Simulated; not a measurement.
# CH7N3W: results and run times by method

CH7N3W has 12 atoms, and is taken here as neutral and with spin multiplicity 1. A run at the CCSD(T)/def2-SVP level (123 basis functions) needed 23 s, on 2 threads of an Intel Xeon at 2.6 GHz (Ice Lake).

Neighbour distances: W–N 1.78 to 2.21 Å, W–C 1.94 Å, N–H 1.01 to 1.02 Å, C–H 1.10 Å. Single points, run with an electronic-structure code. Settings: core potential. Each one ran with 2 threads of an Intel Xeon at 2.6 GHz (Ice Lake).

| Method | Basis | Energy (hartree) | Correlation energy (hartree) | Wall time | Notes |
| --- | --- | --- | --- | --- | --- |
| MP2 | def2-TZVPP (278 functions) | −273.10684 | −1.35075 | 7.8 s | 4 frozen orbitals |
| CCSD(T) | def2-SVP (123 functions) | −272.57438 | −1.09538 | 23 s | 4 frozen orbitals |

No cost ratio is given, since the runs differ in settings.

The CCSD(T)/def2-SVP run was launched with `dft run input.yaml --threads 2 --pin off --max-ram 5220MiB --events-out events.jsonl --progress --plain --runs-dir runs`.

Each time is the wall time of a single run on a shared host, where other jobs can slow it. The program was a development build of December 2026, and later builds may differ in speed. Unless noted, its times include a search for a lower state from other starts. The results hold for the settings shown, and need not be converged.
